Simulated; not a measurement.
# The cost of calculations on Ta3S8

Ta3S8 has 11 atoms, and is taken here with a charge of +1 and with spin multiplicity 1. A run at the PBE0-D4/def2-TZVP level (416 basis functions) needed 52 s, on 4 threads of an Arm Neoverse V2. Every run below took under a minute.

Neighbour distances: Ta–Ta 3.11 to 3.62 Å, Ta–S 2.17 to 2.63 Å. Single points, computed with an electronic-structure code. Settings: def2-TZVP (416 functions); no search from other starts; core potential. Hardware for each run: 4 threads of an Arm Neoverse V2.

| Method | Energy (hartree) | HOMO–LUMO gap (eV) | Wall time | Notes |
| --- | --- | --- | --- | --- |
| PBE-D4 | −3355.78962 | 0.10 | 21 s | started from an earlier run |
| r²SCAN-D4 | −3356.88609 | 0.16 | 48 s | started from an earlier run |
| PBE0-D4 | −3355.84587 | 1.34 | 52 s |  |

No ratio to PBE-D4 is drawn for r²SCAN-D4 or PBE0-D4, because of different settings or a start from an earlier run.

The PBE0-D4 run was launched with `dft run in.yaml --threads 4 --pin off --events-out ev --progress --plain --max-ram 6963MiB`.

Each time is the wall time of a single run on a host shared with other jobs, which makes it rough. The times of the program are those of a development build of December 2026. Results belong to these settings; their convergence is not shown here.
